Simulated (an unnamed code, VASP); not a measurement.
# How long does B3LYP take for GaSb?

The system is a crystal of composition GaSb. A run at the B3LYP level (2 atoms, 5×5×5 k mesh) finished in 16 s in the unnamed code, on one NVIDIA H100 GPU and 2 threads of an AMD EPYC 7R13 (Zen 3).

Cell: 2 atoms, space group Immm, edges of 4.236 Å, angles of 136.9°, 101.7° and 93.9°, 24.08 Å³ per atom. Single points with forces and stress, run with the unnamed code. Settings: no spin polarisation.

| Method | Basis | k mesh | Gap (eV) | Pressure (GPa) | Wall time | Hardware |
| --- | --- | --- | --- | --- | --- | --- |
| PBE | PAW, 420 eV | 6×6×6 | none | 0.1 | 5.3 s | 1 thread, Intel Xeon at 2.7 GHz |
| r²SCAN | PAW, 500 eV | 6×6×6 | none | −1.6 | 4.6 s | 1 thread, AMD EPYC 7R43 (Zen 3) |
| B3LYP | PAW, 420 eV | 5×5×5 | none | 2.7 | 16 s | 1 × NVIDIA H100 + 2 threads, AMD EPYC 7R13 (Zen 3) |
| PBE0 | PAW, 420 eV | 5×5×5 | none | −2.0 | 17 s | 1 × NVIDIA H100 + 2 threads, AMD EPYC 7R13 (Zen 3) |
| PBEsol0 | PAW, 420 eV | 5×5×5 | none | −4.0 | 21 s | 1 × NVIDIA H100 + 2 threads, AMD EPYC 7R13 (Zen 3) |

No ratio to PBE is drawn for the higher levels, since the runs differ in hardware and settings.

The starting cell is the same as above. Relaxations of cell and atoms, computed with the unnamed code. Further output: fields on a grid. Settings: plane waves to 420 eV with PAW; no spin polarisation.

| Method | k mesh | Relaxed volume (Å³/atom) | Gap (eV) | Wall time | Hardware |
| --- | --- | --- | --- | --- | --- |
| PBE | 10×10×10 | 24.01 | none | 1.7 min | 2 threads, AMD EPYC (Zen 3) |
| B3LYP | 5×5×5 | 25.31 | none | 3.5 min | 1 × NVIDIA H100 + 2 threads, AMD EPYC 7R13 (Zen 3) |

No cost ratio is given, since the runs differ in hardware and settings.

The cell is the same as at the start above. Single points with forces and stress, computed with VASP 6.6.1. Settings: plane waves to 520 eV with PAW (Ga_d, Sb); no spin polarisation.

| Method | k mesh | Gap (eV) | Pressure (GPa) | Notes |
| --- | --- | --- | --- | --- |
| PBE | 10×10×10 | none | −0.1 |  |
| r²SCAN | 6×6×6 | none | −1.5 |  |
| PBE0 | 5×5×5 | none | −2.7 | also fields on a grid |

Each step of the PBE0 (VASP) run was launched with `mpirun -np 1 vasp_std > vasp.out`.

Each time is the wall time of a single run on a shared host, where other jobs can slow it. Other jobs may have used the GPU too. The times of the unnamed code are those of a development build of December 2026. The 5×5×5 mesh is coarse, and a denser one would cost more. The results hold for the settings shown, and need not be converged.
